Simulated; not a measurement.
# Mg31AlSe32 at 2 levels of theory: results, times and hardware

The system is a supercell of composition Mg31AlSe32. A run at the HSE06 level (64 atoms, 1×1×1 shifted k mesh) took 53 s, on one NVIDIA GB200 GPU and 8 threads of an Arm Neoverse V2. Every run below took under a minute.

Cell: 64 atoms, edges of 10.899 Å, angles of 90°, 20.23 Å³ per atom. Single point with forces, populations and analysis of states, run with an electronic-structure code. Settings: plane waves to 420 eV with PAW; a 1×1×1 shifted k mesh; spin-polarised; symmetry off. HSE06 took 53 s on one NVIDIA GB200 GPU and 8 threads of an Arm Neoverse V2. Result: largest force 0.086 eV/Å.

At one k point in this cell, the results of HSE06 may be off.

Starting cell: 64 atoms, edges of 10.899 Å, angles of 90°, 20.23 Å³ per atom. Its atoms' positions may differ from those above. Relaxation of the atoms, computed with an electronic-structure code. Further output: populations. Settings: plane waves to 420 eV with PAW; a 1×1×1 shifted k mesh; spin-polarised; symmetry off. PBEsol took 5.6 s on one NVIDIA GB200 GPU and 8 threads of an Arm Neoverse V2. Result: gap 0.19 eV, net moment 1.00 μB.

The HSE06 run was launched with `dft run in.yaml --threads 8 --pin off --max-ram 118750MiB --runs-dir r --events-out ev --progress --plain --backend cuda --devices 0, --max-vram 170GiB`.

Times are wall-clock times, each measured once on a host shared with other jobs, which makes it rough. Other jobs may have used the GPU too. The times of the program are those of a development build of December 2026. With spin, its times can include a search for a lower state. Gaps lie between the cell's highest filled and lowest empty level on the k mesh. The results hold for the settings shown, and need not be converged.
